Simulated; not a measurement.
Timings for BGe2H4: HF and r²SCAN

BGe2H4 (SMILES [BH3-][Ge+]=[GeH]) has 7 atoms, and is taken here as neutral and with spin multiplicity 2. A run at the r²SCAN-D4/def2-SVP level (98 basis functions) finished in 3.6 s, on 2 threads of an Arm Neoverse V2.

Neighbour distances: Ge–Ge 2.39 Å, B–Ge 2.10 Å, Ge–H 1.66 Å, B–H 1.18 to 1.20 Å. Single points, run with an electronic-structure code. Settings: unrestricted. Hardware for each run: 2 threads of an Arm Neoverse V2.

Method     Basis                    Energy (hartree)  Wall time  Notes
r²SCAN-D4  def2-SVP (98 functions)  −4180.60576       3.6 s      no search from other starts
HF         STO-3G (45 functions)    −4130.06583       0.83 s

No ratio is drawn from the two times, since the runs differ in settings.

The r²SCAN-D4/def2-SVP run was launched with:
    dft run input.yaml --threads 2 --pin off --max-ram 4350MiB --events-out events.jsonl --progress --plain --runs-dir runs

Times are wall-clock times, each measured once on a host shared with other jobs, which makes it rough. The times of the program are those of a development build of December 2026. Unless noted, its times include a search for a lower state from other starts. Results belong to these settings; their convergence is not shown here.
